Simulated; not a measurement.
# How long does CCSD(T) take for CH7BClNSi?

CH7BClNSi (SMILES BC[SiH](N)Cl) has 12 atoms, and is taken here as neutral and with spin multiplicity 1. A run at the CCSD(T)/def2-TZVPP level (275 basis functions) needed 2.8 min, on 4 threads of an Arm Neoverse V2. Every run below took under five minutes.

Neighbour distances include: Si–Cl 2.08 Å, Si–N 1.70 Å, Si–C 1.87 Å, B–C 1.54 Å. Single points, computed with an electronic-structure code. Each run used 4 threads of an Arm Neoverse V2.

| Method | Basis | Energy (hartree) | Correlation energy (hartree) | HOMO–LUMO gap (eV) | Dipole (D) | Wall time | Notes |
| --- | --- | --- | --- | --- | --- | --- | --- |
| PBE-D4 | def2-TZVPP (275 functions) | −871.25832 | – | 4.31 | 2.75 | 2.6 s | also forces |
| r²SCAN-D4 | def2-TZVPP (275 functions) | −871.63663 | – | 5.00 | 2.74 | 4.8 s | also forces |
| B3LYP-D4 | def2-TZVPP (275 functions) | −871.82814 | – | 6.25 | 2.65 | 4.8 s | also forces |
| PBE0-D4 | def2-TZVPP (275 functions) | −871.34715 | – | 6.73 | – | 3.2 s |  |
| ωB97X-V | def2-TZVPP (275 functions) | −871.61954 | – | 11.38 | – | 8.0 s |  |
| B2PLYP | def2-TZVPP (275 functions) | −871.40424 | – | – | – | 5.5 s | 13 frozen orbitals |
| MP2 | def2-QZVPP (521 functions) | −870.56287 | −0.86363 | – | – | 22 s | 13 frozen orbitals |
| CCSD(T) | def2-TZVPP (275 functions) | −870.56461 | −0.89332 | – | – | 2.8 min | 13 frozen orbitals |

At the same numerical settings on the same kind of machine, r²SCAN-D4/def2-TZVPP took about 1.9 times as long as PBE-D4/def2-TZVPP, and B3LYP-D4/def2-TZVPP about 1.9 times. No ratio to PBE-D4/def2-TZVPP is drawn for the other higher levels, since the runs differ in settings.

The CCSD(T)/def2-TZVPP run was launched with `dft run in.yaml --threads 4 --pin off --events-out ev --progress --plain --max-ram 10444MiB`.

Each time is the wall time of a single run on a host shared with other jobs, which makes it rough. The times of the program are those of a development build of December 2026. Unless noted, its times include a search for a lower state from other starts. The results hold for the settings shown, and need not be converged.
